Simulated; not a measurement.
How long does r²SCAN take for Si2NH4O?

Si2NH4O (SMILES O=[SiH]N[SiH2]) has 8 atoms, and is taken here as neutral and with spin multiplicity 2. A run at the r²SCAN-D4/def2-SVP level (84 basis functions) finished in 2.7 s, on 2 threads of an Arm Neoverse V1.

Neighbour distances: Si–O 1.51 Å, Si–N 1.71 to 1.75 Å, Si–H 1.45 to 1.46 Å, N–H 1.01 Å. Single points, run with an electronic-structure code. Settings: unrestricted. Each one ran with 2 threads of an Arm Neoverse V1.

Method     Basis                    Energy (hartree)  Wall time  Notes
r²SCAN-D4  def2-SVP (84 functions)  −710.95903        2.7 s      no search from other starts
HF         STO-3G (32 functions)    −701.02953        0.24 s

No ratio is drawn from the two times, since the runs differ in settings. ⟨S²⟩ of the unrestricted determinant reaches 1.08, against 0.75 for a pure spin state.

The r²SCAN-D4/def2-SVP run was launched with:
    dft run input.yaml --threads 2 --pin off --max-ram 4350MiB --events-out events.jsonl --progress --plain --runs-dir runs

Each time is the wall time of a single run on a shared host, where other jobs can slow it. The program was a development build of December 2026, and later builds may differ in speed. Unless noted, its times include a search for a lower state from other starts. Results belong to these settings; their convergence is not shown here.
